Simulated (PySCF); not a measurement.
What BP86 and PBE0 cost for C3H8O

C3H8O (SMILES CC(C)[OH+]) has 12 atoms, and is taken here with a charge of +1 and with spin multiplicity 2. A run at the PBE0-D3(BJ)/ma-def2-TZVP level (188 basis functions) needed 14 s in PySCF, on 1 thread of an Intel Xeon Platinum 8488C (Sapphire Rapids). Every run below took under a minute.

Neighbour distances: C–O 1.34 Å, C–C 1.49 to 1.61 Å, O–H 0.98 Å, C–H 1.10 to 1.14 Å. Single points, computed with PySCF 2.14.0 (with in-house routines). Settings: ma-def2-TZVP (188 functions); unrestricted; density fitting. Hardware for each run: 1 thread of an Intel Xeon Platinum 8488C (Sapphire Rapids).

Method       Energy (hartree)  Wall time
BP86-D3(BJ)  −194.08772        18 s
M06-L        −194.04570        43 s
BHandHLYP    −193.94975        14 s
PBE0-D3(BJ)  −193.85046        14 s

On like hardware and at like settings, PBE0-D3(BJ) took about 0.78 times as long as BP86-D3(BJ). A ratio under one can come from fewer iterations or a quieter host. No ratio to BP86-D3(BJ) is drawn for M06-L, since the runs differ in settings.

Each time is the wall time of a single run on a host shared with other jobs, which makes it rough. The results hold for the settings shown, and need not be converged.
